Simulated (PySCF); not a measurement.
# Timings for C5H12NOP: B97-2 and PBE0

C5H12NOP (SMILES COC=PCN(C)C) has 20 atoms, and is taken here as neutral and with spin multiplicity 1. An NMR calculation at the PBE0/pcSseg-1 level (203 basis functions) took 35 s in PySCF, on 1 thread of an Arm Neoverse V1. Every run below took under a minute.

Neighbour distances: C–P 1.69 to 1.87 Å, C–O 1.34 to 1.41 Å, C–N 1.44 Å, C–H 1.10 to 1.12 Å. NMR calculations, computed with PySCF 2.14.0 (with in-house routines). Settings: pcSseg-1 (203 functions); density fitting. Each run used 1 thread of an Arm Neoverse V1.
- B97-2: 33 s; mean C shielding 103.3 ppm, mean H shielding 28.30 ppm, HOMO–LUMO gap 4.81 eV
- PBE0 (continuum solvent, dichloromethane): 35 s; mean C shielding 102.0 ppm, mean H shielding 28.05 ppm, HOMO–LUMO gap 5.12 eV

No cost ratio is given, since the runs differ in settings.

Each time is the wall time of a single run on a host shared with other jobs, which makes it rough. The results hold for the settings shown, and need not be converged.
